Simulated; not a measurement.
# Timings for Au6O2: PBE, MP2 and more

Au6O2 has 8 atoms, and is taken here as neutral and with spin multiplicity 1. A run at the MP2/def2-TZVP level (302 basis functions) finished in 1.8 min, on 4 threads of an Intel Xeon Platinum 8259CL (Cascade Lake), building on an earlier run. Every run below took under five minutes.

Neighbour distances: Au–Au 2.62 to 3.07 Å, Au–O 1.92 to 2.01 Å. Single points, run with an electronic-structure code. Settings: def2-TZVP (302 functions); no search from other starts; core potential; started from an earlier run. Each run used 4 threads of an Intel Xeon Platinum 8259CL (Cascade Lake).
- PBE-D4: 13 s; energy −965.16096 hartree
- r²SCAN-D4: 27 s; energy −965.31763 hartree, HOMO–LUMO gap 0.02 eV
- CAM-B3LYP-D4: 2.8 min; energy −964.63693 hartree, HOMO–LUMO gap 3.56 eV
- PBE0-D4: 50 s; energy −964.80112 hartree, HOMO–LUMO gap 1.55 eV
- ωB97X-V: 1.7 min; energy −964.66822 hartree, HOMO–LUMO gap 5.24 eV
- MP2 (2 frozen orbitals): 1.8 min; energy −961.69336 hartree, correlation energy −3.28255 hartree

No ratio to PBE-D4 is drawn for the higher levels, because of a start from an earlier run.

The MP2 run was launched with `dft run in.yaml --threads 4 --pin off --events-out ev --progress --plain --max-ram 4787MiB`.

Each time is the wall time of a single run on a shared host, where other jobs can slow it. The times of the program are those of a development build of December 2026. The results hold for the settings shown, and need not be converged.
